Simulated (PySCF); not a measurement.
How long does PBE0 take for C6H7NSi?

C6H7NSi (SMILES N#CC1=CC([SiH3])C=C1) has 15 atoms, and is taken here as neutral and with spin multiplicity 1. An NMR calculation at the PBE0/pcSseg-1 level (178 basis functions) needed 21 s in PySCF, on 1 thread of an Arm Neoverse V1.

Neighbour distances include: Si–C 1.93 Å, C–N 1.16 Å, C–C 1.36 to 1.49 Å, Si–H 1.49 Å. NMR calculations, computed with PySCF 2.14.0 (with in-house routines). Settings: pcSseg-1 (178 functions); density fitting. Hardware for each run: 1 thread of an Arm Neoverse V1.

Method  Mean C shielding (ppm)  Mean H shielding (ppm)  HOMO–LUMO gap (eV)  Wall time  Notes
revPBE  59.7                    25.95                   3.64                19 s       continuum solvent, methanol
PBE0    62.0                    26.10                   5.54                21 s

No ratio is drawn from the two times, since the runs differ in settings.

Times are wall-clock times, each measured once on a shared host, where other jobs can slow it. The results hold for the settings shown, and need not be converged.
